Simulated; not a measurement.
# The cost of calculations on FeAsS

The system is a crystal of composition FeAsS. A run at the dielectric-dependent PBE hybrid level (12 atoms, 4×4×4 k mesh) needed 9.3 min, on 4 threads of an AMD EPYC 7R43 (Zen 3). Every run below took under ten minutes.

Cell: 12 atoms, space group P2_1/c, edges of 5.697, 5.643 and 5.715 Å, angles of 90°, 111.7° and 90°, 14.22 Å³ per atom. Single points with forces and stress, computed with an electronic-structure code. Settings: no spin polarisation.

| Method | Basis | k mesh | Gap (eV) | Pressure (GPa) | Largest force (eV/Å) | Wall time | Hardware | Notes |
| --- | --- | --- | --- | --- | --- | --- | --- | --- |
| PBE | PAW, 420 eV | 6×4×6 | 0.71 | 2.5 | 0.222 | 38 s | 4 threads, AMD EPYC 7R43 (Zen 3) | also bands on a path |
| r²SCAN | PAW, 500 eV | 4×4×4 | 0.83 | 0.0 | 0.005 | 35 s | 2 threads, Arm Neoverse V2 |  |
| dielectric-dependent PBE hybrid | PAW, 420 eV | 4×4×4 | 0.96 | 1.2 | 0.141 | 9.3 min | 4 threads, AMD EPYC 7R43 (Zen 3) | also bands on a path |

No ratio to PBE is drawn for r²SCAN or dielectric-dependent PBE hybrid, since the runs differ in hardware or settings.

Starting cell: 12 atoms, space group P2_1/c, edges of 5.735, 5.664 and 5.755 Å, angles of 90°, 111.9° and 90°, 14.45 Å³ per atom. Relaxations of cell and atoms, run with an electronic-structure code. Settings: a 4×4×4 k mesh; no spin polarisation. Hardware for each run: 4 threads of an AMD EPYC 7R43 (Zen 3).

| Method | Basis | Relaxed volume (Å³/atom) | Gap (eV) | Wall time | Notes |
| --- | --- | --- | --- | --- | --- |
| LDA | PAW, 420 eV | 13.54 | 0.82 | 54 s |  |
| r²SCAN | PAW, 500 eV | 14.22 | 0.83 | 2.3 min | also fields on a grid |

No cost ratio is given, since the runs differ in settings.

The dielectric-dependent PBE hybrid run was launched with `dft run input.yaml --threads 4 --pin off --max-ram 7372MiB --backend cpu --events-out ev --progress --plain --runs-dir out`.

Times are wall-clock times, each measured once on a shared host, where other jobs can slow it. The times of the program are those of a development build of December 2026. Gaps are read on the k mesh, which can miss the band edges. Results belong to these settings; their convergence is not shown here.
